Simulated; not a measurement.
CH5B2: results and run times by method

CH5B2 (SMILES [BH3-]B=C) has 8 atoms, and is taken here with a charge of −1 and with spin multiplicity 1. A run at the CCSD(T)/def2-SVPD level (100 basis functions) finished in 3.3 s, on 2 threads of an Arm Neoverse V1. Every run below took under ten seconds.

Neighbour distances: B–C 1.42 Å, B–B 1.66 Å, C–H 1.10 Å, B–H 1.24 to 1.25 Å. Single points, computed with an electronic-structure code. Each run used 2 threads of an Arm Neoverse V1.

Method   Basis                        Energy (hartree)  Correlation energy (hartree)  HOMO–LUMO gap (eV)  Wall time  Notes
PBE0     def2-TZVPD (156 functions)   −90.68748         –                             4.73                2.1 s      also forces
MP2      def2-TZVPPD (196 functions)  −90.52498         −0.40618                      –                   1.9 s      3 frozen orbitals
CCSD(T)  def2-SVPD (100 functions)    −90.42748         −0.40641                      –                   3.3 s      3 frozen orbitals

No ratio to PBE0/def2-TZVPD is drawn for MP2/def2-TZVPPD or CCSD(T)/def2-SVPD, since the runs differ in settings.

Another geometry was used too. Neighbour distances: B–C 1.40 Å, B–B 1.65 Å, C–H 1.09 Å, B–H 1.24 Å. Single point, run with an electronic-structure code. Settings: def2-SVPD (100 functions); no search from other starts. r²SCAN-D4 took 1.1 s on 2 threads of an Arm Neoverse V1. Result: energy −90.65304 hartree.

The CCSD(T)/def2-SVPD run was launched with:
    dft run input.yaml --threads 2 --pin off --max-ram 4350MiB --events-out events.jsonl --progress --plain --runs-dir runs

Each time is the wall time of a single run on a shared host, where other jobs can slow it. The times of the program are those of a development build of December 2026. Unless noted, its times include a search for a lower state from other starts. Results belong to these settings; their convergence is not shown here.
